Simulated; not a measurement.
# What PBE and HSE06 cost for PdBi2

The system is a crystal of composition PdBi2. A run at the HSE06 level (6 atoms, 6×6×4 k mesh) needed 5.6 min, on 4 threads of an AMD EPYC 7R43 (Zen 3).

Cell: 6 atoms, space group C2/m, edges of 6.819, 6.819 and 5.765 Å, angles of 102.6°, 102.6° and 37°, 26.19 Å³ per atom. Single points with forces, stress, populations and fields on a grid, computed with an electronic-structure code. Settings: no spin polarisation. Each one ran with 4 threads of an AMD EPYC 7R43 (Zen 3).

| Method | Basis | k mesh | Gap (eV) | Pressure (GPa) | Largest force (eV/Å) | Wall time | Notes |
| --- | --- | --- | --- | --- | --- | --- | --- |
| PBE | PAW, 420 eV | 8×8×6 | none | 0.0 | 0.005 | 1.8 min | also bands on a path, DOS and Bader charges |
| r²SCAN | PAW, 500 eV | 8×8×6 | none | −1.8 | 0.209 | 46 s |  |
| HSE06 | PAW, 420 eV | 6×6×4 | none | −2.9 | 0.198 | 5.6 min |  |

No ratio to PBE is drawn for r²SCAN or HSE06, since the runs differ in settings.

Starting cell: 6 atoms, space group C2/m, edges of 6.715, 6.715 and 5.665 Å, angles of 101.9°, 101.9° and 36.9°, 24.95 Å³ per atom. Relaxations of cell and atoms, computed with an electronic-structure code. Settings: no spin polarisation.

| Method | Basis | k mesh | Relaxed volume (Å³/atom) | Gap (eV) | Wall time | Hardware | Notes |
| --- | --- | --- | --- | --- | --- | --- | --- |
| PBE | PAW, 420 eV | 10×10×8 | 26.21 | none | 2.0 min | 4 threads, Intel Xeon Platinum 8488C (Sapphire Rapids) |  |
| r²SCAN | PAW, 500 eV | 10×10×6 | 25.69 | none | 12 min | 1 thread, Intel Xeon 6975P-C (Granite Rapids) | also fields on a grid |

No cost ratio is given, since the runs differ in hardware and settings.

The HSE06 run was launched with `dft run input.yaml --threads 4 --pin off --max-ram 7168MiB --backend cpu --events-out ev --progress --plain --runs-dir out`.

Each time is the wall time of a single run on a host shared with other jobs, which makes it rough. The times of the program are those of a development build of December 2026. Results belong to these settings; their convergence is not shown here.
